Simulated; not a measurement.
What HF and r²SCAN cost for C4H6Na

C4H6Na (SMILES [CH2+]C=C[CH2][Na]) has 11 atoms, and is taken here with a charge of +1 and with spin multiplicity 1. A run at the r²SCAN-D4/def2-SVP level (101 basis functions) needed 5.7 s, on 2 threads of an Intel Xeon at 2.5 GHz (Skylake/Cascade Lake).

Neighbour distances: Na–C 2.94 Å, C–C 1.33 to 1.44 Å, C–H 1.08 to 1.09 Å. Single points, run with an electronic-structure code. Each run used 2 threads of an Intel Xeon at 2.5 GHz (Skylake/Cascade Lake).

Method     Basis                     Energy (hartree)  Wall time  Notes
r²SCAN-D4  def2-SVP (101 functions)  −317.79400        5.7 s      no search from other starts
HF         STO-3G (35 functions)     −312.81515        0.99 s

No ratio is drawn from the two times, since the runs differ in settings.

The r²SCAN-D4/def2-SVP run was launched with:
    dft run input.yaml --threads 2 --pin off --max-ram 4350MiB --events-out events.jsonl --progress --plain --runs-dir runs

Each time is the wall time of a single run on a shared host, where other jobs can slow it. The program was a development build of December 2026, and later builds may differ in speed. Unless noted, its times include a search for a lower state from other starts. Results belong to these settings; their convergence is not shown here.
